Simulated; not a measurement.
# Ga6P5H18 at 3 levels of theory: results, times and hardware

Ga6P5H18 has 29 atoms, and is taken here as neutral and with spin multiplicity 2. A run at the PBE0-D4/def2-TZVP level (581 basis functions) took 30 s, on one NVIDIA H100 GPU and 2 threads of an AMD EPYC 7R13 (Zen 3). Every run below took under a minute.

Neighbour distances: Ga–P 2.36 to 2.46 Å, Ga–H 1.58 to 1.60 Å, P–H 1.43 Å. Single points, computed with an electronic-structure code. Settings: def2-TZVP (581 functions); unrestricted; no search from other starts; density fitting. Hardware for each run: one NVIDIA H100 GPU and 2 threads of an AMD EPYC 7R13 (Zen 3).

| Method | Energy (hartree) | Wall time | Notes |
| --- | --- | --- | --- |
| PBE-D4 | −13264.35055 | 14 s | started from an earlier run |
| PBE0-D4 | −13264.73968 | 30 s |  |
| r²SCAN0-D4 | −13266.51281 | 37 s | started from an earlier run |

No ratio to PBE-D4 is drawn for PBE0-D4 or r²SCAN0-D4, because of different settings or a start from an earlier run.

The PBE0-D4 run was launched with `dft run in.yaml --threads 2 --pin off --events-out ev --progress --plain --max-ram 32768MiB --backend cuda --devices 0, --max-vram 18GiB`.

Times are wall-clock times, each measured once on a shared host, where other jobs can slow it. Other jobs may have used the GPU too. The times of the program are those of a development build of December 2026. Results belong to these settings; their convergence is not shown here.
